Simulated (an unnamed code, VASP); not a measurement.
# Timings for CsI: PBE, G₀W₀+BSE@PBE and more

The system is a crystal of composition CsI.

Cell: 2 atoms, space group Pm-3m, edges of 4.608 Å, angles of 90°, 48.93 Å³ per atom. Single points, computed with the unnamed code. Settings: a 4×4×4 k mesh; no spin polarisation.

| Method | Basis | Gap (eV) | Pressure (GPa) | Correlation energy (eV/atom) | Wall time | Hardware | Notes |
| --- | --- | --- | --- | --- | --- | --- | --- |
| PBE | PAW, 420 eV | 3.80 | 0.4 | – | 1.0 s | 4 threads, Arm Neoverse N1 | also forces and stress |
| r²SCAN | PAW, 500 eV | 4.52 | 0.0 | – | 1.4 s | 4 threads, Arm Neoverse V1 | also forces and stress |
| HF | PAW, 420 eV | 10.84 | 2.3 | – | 51 s | 2 threads, Arm Neoverse V1 | also forces, stress and bands on a path |
| HSE06 | PAW, 420 eV | 4.79 | 0.2 | – | 23 s | 4 threads, Arm Neoverse N1 | also forces and stress |
| PBE0 | PAW, 420 eV | 5.48 | 0.2 | – | 37 s | 2 threads, Arm Neoverse V2 | also forces, stress, bands on a path and fields on a grid |
| RPA@PBE | norm-conserving potentials, 952 eV | – | – | −10.945 | 3.8 min | 1 × NVIDIA H100 + 2 threads, AMD EPYC 7R13 (Zen 3) | response to 198 eV, extrapolated; also fields on a grid |
| G₀W₀@HSE06 | PAW, 420 eV | 6.25 | – | – | 37 s | 1 × NVIDIA H100 + 4 threads, AMD EPYC 7R13 (Zen 3) | 725 empty bands; screening to 220 eV; contour deformation |
| G₀W₀@LDA | PAW, 420 eV | 5.57 | – | – | 2.1 min | 2 threads, Intel Xeon Platinum 8259CL (Cascade Lake) | 368 empty bands; screening to 140 eV; contour deformation |
| G₀W₀@PBE | PAW, 420 eV | 5.80 | – | – | 22 s | 1 × NVIDIA H100 + 4 threads, AMD EPYC 7R13 (Zen 3) | 1332 empty bands; screening to 300 eV; contour deformation |

With matching settings and hardware, HSE06 took about 22 times as long as PBE. No ratio to PBE is drawn for the other higher levels, since the runs differ in hardware and settings. The gap is 0.99 eV wider with HSE06 than with PBE. The 6.25 eV of G₀W₀@HSE06 is a quasiparticle gap; its starting point has 4.79 eV.

Another cell: 2 atoms, space group Pm-3m, edges of 4.567 Å, angles of 90°, 47.62 Å³ per atom. Single points, computed with VASP 6.6.1. Settings: no spin polarisation.

| Method | Basis | k mesh | Gap (eV) | Lowest direct exciton (eV) | Pressure (GPa) | Hardware | Notes |
| --- | --- | --- | --- | --- | --- | --- | --- |
| PBE | PAW (Cs_sv, I), 520 eV | 3×3×3 | 3.96 | – | 0.9 | 1 MPI rank, AMD EPYC 9R45 (Zen 5) |  |
| r²SCAN | PAW (Cs_sv, I), 350 eV | 4×4×4 | 4.60 | – | 0.4 | 1 MPI rank, Intel Xeon 6975P-C (Granite Rapids) | also bands on a path |
| HF | PAW (Cs_sv, I), 400 eV | 3×3×3 | 11.22 | – | 2.4 | 1 MPI rank, Intel Xeon Platinum 8488C (Sapphire Rapids) |  |
| B3LYP | PAW (Cs_sv, I), 400 eV | 3×3×3 | 5.41 | – | 1.5 | 1 MPI rank, AMD EPYC 7R13 (Zen 3) | also fields on a grid |
| HSE06 | PAW (Cs_sv, I), 520 eV | 4×4×4 | 4.87 | – | 0.5 | 1 × NVIDIA H100 + 1 MPI rank, AMD EPYC 7R13 (Zen 3) |  |
| G₀W₀@PBEsol | PAW (Cs_sv_GW, I_GW), 500 eV | 3×3×3 | 5.55 | – | – | 1 MPI rank, Intel Xeon Platinum 8488C (Sapphire Rapids) | 48 bands; screening to 80 eV; PRECFOCK = Fast |
| G₀W₀+BSE@PBE | PAW (Cs_sv_GW, I_GW), 200 eV | 2×2×2 | 5.33 | 4.27 | – | 4 MPI ranks, Intel Xeon 6975P-C (Granite Rapids) | 40 bands; screening to 100 eV; BSE over 4 filled and 4 empty bands; PRECFOCK = Fast in GW |

The 5.55 eV of G₀W₀@PBEsol is a quasiparticle gap; its starting point has 3.79 eV. The exciton of G₀W₀+BSE@PBE is to be compared with that run's direct quasiparticle gap of 5.43 eV.

The starting cell is the same as just above. Relaxations of cell and atoms, run with the unnamed code. Settings: no spin polarisation.

| Method | Basis | k mesh | Relaxed volume (Å³/atom) | Gap (eV) | Wall time | Hardware |
| --- | --- | --- | --- | --- | --- | --- |
| PBE-D4 | PAW, 420 eV | 6×6×6 | 47.72 | 3.88 | 8.2 s | 2 threads, Intel Xeon at 2.5 GHz (Skylake/Cascade Lake) |
| r²SCAN | PAW, 500 eV | 6×6×6 | 48.95 | 4.51 | 37 s | 1 thread, Intel Xeon at 2.5 GHz (Skylake/Cascade Lake) |
| B3LYP | PAW, 420 eV | 3×3×3 | 54.21 | 4.93 | 1.9 min | 2 threads, Intel Xeon at 2.5 GHz (Skylake/Cascade Lake) |

No ratio to PBE-D4 is drawn for r²SCAN or B3LYP, since the runs differ in hardware or settings.

Each step of the G₀W₀+BSE@PBE run was launched with `mpirun -np 4 vasp_std > vasp.out`.

Each time is the wall time of a single run on a shared host, where other jobs can slow it. Other jobs may have used the GPU too. The unnamed code was a development build of December 2026, and later builds may differ in speed. Gaps are read on the k mesh, which can miss the band edges. The results hold for the settings shown, and need not be converged.
